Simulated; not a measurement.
The cost of calculations on Cu5Te

Cu5Te has 6 atoms, and is taken here as neutral and with spin multiplicity 2. A run at the RPA@PBE/def2-TZVP level (275 basis functions) needed 45 s, on 4 threads of an Arm Neoverse V1, building on an earlier run. Every run below took under a minute.

Neighbour distances: Cu–Te 2.52 to 2.58 Å, Cu–Cu 2.35 to 2.49 Å. Single points, computed with an electronic-structure code. Settings: unrestricted; core potential. Each one ran with 4 threads of an Arm Neoverse V1.

Method     Basis                       Energy (hartree)  Correlation energy (hartree)  Dipole (D)  Wall time  Notes
PBE-D4     def2-TZVPD (299 functions)  −8469.65889       –                             –           24 s       no search from other starts; started from an earlier run
r²SCAN-D4  def2-SVP (181 functions)    −8469.68089       –                             –           27 s       no search from other starts; started from an earlier run
HF         def2-SVP (181 functions)    −8460.60233       –                             –           14 s       no search from other starts; started from an earlier run
HSE06      def2-mTZVP (201 functions)  −8469.57248       –                             3.82        34 s       also forces
PBE0-D4    def2-SVP (181 functions)    −8468.41213       –                             3.90        24 s       no search from other starts; started from an earlier run; also forces
MP2        def2-TZVP (275 functions)   −8464.43955       −2.69048                      –           50 s       49 frozen orbitals; no search from other starts; started from an earlier run
RPA@PBE    def2-TZVP (275 functions)   −8464.78039       −3.32788                      –           45 s       49 frozen orbitals; no search from other starts; started from an earlier run

No ratio to PBE-D4/def2-TZVPD is drawn for the higher levels, since the runs differ in settings.

The RPA@PBE/def2-TZVP run was launched with:
    dft run in.yaml --threads 4 --pin off --events-out ev --progress --plain --max-ram 4787MiB

Times are wall-clock times, each measured once on a host shared with other jobs, which makes it rough. The times of the program are those of a development build of December 2026. Unless noted, its times include a search for a lower state from other starts. Results belong to these settings; their convergence is not shown here.
